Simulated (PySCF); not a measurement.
# How long does PBE0 take for ThS2?

ThS2 has 3 atoms, and is taken here with a charge of +2 and with spin multiplicity 1. A run at the PBE0 level (123 basis functions) finished in 5.3 s in PySCF, on 2 threads of an Arm Neoverse V2, building on an earlier run.

Neighbour distances: Th–S 2.47 Å, S–S 2.17 Å. Single points with forces, run with PySCF 2.14.0. Settings: Th Stuttgart RSC 1997 with ECP60, S def2-SVP (123 functions); density fitting; started from an earlier run. Hardware for each run: 2 threads of an Arm Neoverse V2.
- revPBE: 6.0 s; energy −1203.06441 hartree, HOMO–LUMO gap 1.49 eV
- TPSS: 8.2 s; energy −1203.04990 hartree, HOMO–LUMO gap 1.65 eV
- r²SCAN: 8.1 s; energy −1203.18859 hartree, HOMO–LUMO gap 1.87 eV
- PBE0: 5.3 s; energy −1202.84034 hartree, HOMO–LUMO gap 3.74 eV

No ratio to revPBE is drawn for TPSS, r²SCAN or PBE0, because of a start from an earlier run.

The PBE0 run was launched with `OMP_NUM_THREADS=2 python run.py`.

Each time is the wall time of a single run on a shared host, where other jobs can slow it. The results hold for the settings shown, and need not be converged.
